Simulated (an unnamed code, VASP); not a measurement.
# C8F32: results and run times by method

The system is a disordered cell of composition C8F32. A relaxation of the atoms at the r²SCAN-D3(BJ) level (40 atoms, 1×1×1 k mesh) took 26 min in VASP, on one NVIDIA H100 GPU and 1 MPI rank on an Intel Xeon Platinum 8481C (Sapphire Rapids).

Starting cell: 40 atoms, edges of 8.996 Å, angles of 90°, 18.20 Å³ per atom. Relaxation of the atoms, run with VASP 6.6.1. Settings: plane waves to 520 eV with PAW (C, F); a 1×1×1 k mesh; no spin polarisation. r²SCAN-D3(BJ) took 26 min on one NVIDIA H100 GPU and 1 MPI rank on an Intel Xeon Platinum 8481C (Sapphire Rapids). Result: gap 9.90 eV.

The time of r²SCAN-D3(BJ) includes a first step with PBE, which took 24 s.

Starting cell: 40 atoms, edges of 8.996 Å, angles of 90°, 18.20 Å³ per atom. Its atoms' positions may differ from those above. Relaxation of the atoms, computed with the unnamed code. Settings: plane waves to 420 eV with PAW; a 1×1×1 k mesh; no spin polarisation. PBE result: gap 8.80 eV.

Each step of the r²SCAN-D3(BJ) run was launched with `mpirun -np 1 vasp_gam > vasp.out`.

Each time is the wall time of a single run on a host shared with other jobs, which makes it rough. Other jobs may have used the GPU too. Gaps lie between the cell's highest filled and lowest empty level on the k mesh. The 1×1×1 mesh is coarse, and a denser one would cost more. Results belong to these settings; their convergence is not shown here.
